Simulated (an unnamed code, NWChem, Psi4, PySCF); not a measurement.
CsF: results and run times by method

CsF has 2 atoms, and is taken here with a charge of +1 and with spin multiplicity 2. A run at the CCSD(T)/def2-TZVPP level (67 basis functions) finished in 6.6 s in the unnamed code, on 1 thread of an Intel Xeon Platinum 8488C (Sapphire Rapids). Every run below took under five minutes.

Neighbour distances: Cs–F 2.35 Å. Single points, computed with the unnamed code. Settings: def2-TZVPP (67 functions); unrestricted; core potential. Each one ran with 1 thread of an Intel Xeon Platinum 8488C (Sapphire Rapids).

Method   Energy (hartree)  Correlation energy (hartree)  Wall time  Notes
BLYP     −119.71428        –                             9.9 s
PBE      −119.66237        –                             9.6 s
r²SCAN   −119.72495        –                             24 s
HF       −119.10843        –                             1.5 s
B3LYP    −119.75824        –                             15 s
HSE06    −119.65287        –                             14 s
ωB97M-V  −119.65918        –                             66 s
B2PLYP   −119.63050        –                             13 s       1 frozen orbital
MP2      −119.44358        −0.33515                      1.7 s      1 frozen orbital
RPA@PBE  −119.64827        −0.56988                      20 s       1 frozen orbital
CCSD(T)  −119.47747        −0.36904                      6.6 s      1 frozen orbital

No ratio to PBE is drawn for the higher levels, because of different settings or searches for a lower state. MP2 gives 91 % of the correlation energy of CCSD(T).

The geometry is the same as above. Single points, computed with Psi4 1.11. Settings: def2-TZVPP (67 functions); unrestricted; core potential.

Method      Energy (hartree)  Correlation energy (hartree)  Notes
PBE         −119.66237        –
r²SCAN      −119.72497        –
HF          −119.10843        –
HSE06       −119.66722        –                             also forces
DSD-PBEP86  −119.54286        –                             1 frozen orbital; density fitting for correlation
MP2         −119.44358        −0.33515                      1 frozen orbital
MP3         −119.46670        −0.35826                      1 frozen orbital
CCSD(T)     −119.47747        −0.36904                      1 frozen orbital

No ratio to PBE is drawn for the higher levels, since the runs differ in hardware or settings. MP2 gives 91 % of the correlation energy of CCSD(T).

The geometry is the same as above. Single points, computed with NWChem 7.3.0. Settings: def2-TZVPP (67 functions); unrestricted; core potential.

Method   Energy (hartree)  Correlation energy (hartree)  Notes
PBE      −119.66237        –
r²SCAN   −119.72495        –
HF       −119.10843        –
PBE0     −119.64170        –
B2PLYP   −119.63050        –                             1 frozen orbital
MP2      −119.44358        −0.33515                      1 frozen orbital
MP3      −119.46670        −0.35826                      1 frozen orbital
CCSD(T)  −119.47747        −0.36904                      1 frozen orbital

MP2 gives 91 % of the correlation energy of CCSD(T).

The geometry is the same as above. Single points, computed with PySCF 2.14.0. Settings: def2-TZVPP (67 functions); unrestricted; core potential. Each one ran with 1 thread of an Arm Neoverse V1.

Method   Energy (hartree)  Correlation energy (hartree)  Notes
PBE      −119.66237        –
r²SCAN   −119.72495        –
B3LYP    −119.75824        –
B2PLYP   −119.63050        –                             1 frozen orbital
CCSD(T)  −119.47747        −0.36904                      1 frozen orbital

The CCSD(T) (unnamed code) run was launched with:
    dft run run.yaml --threads 1 --pin off --max-ram 3480MiB --events-out events.jsonl --progress --plain --runs-dir runs

Times are wall-clock times, each measured once on a host shared with other jobs, which makes it rough. The unnamed code was a development build of December 2026, and later builds may differ in speed. Unless noted, its times include a search for a lower state from other starts. Results belong to these settings; their convergence is not shown here.
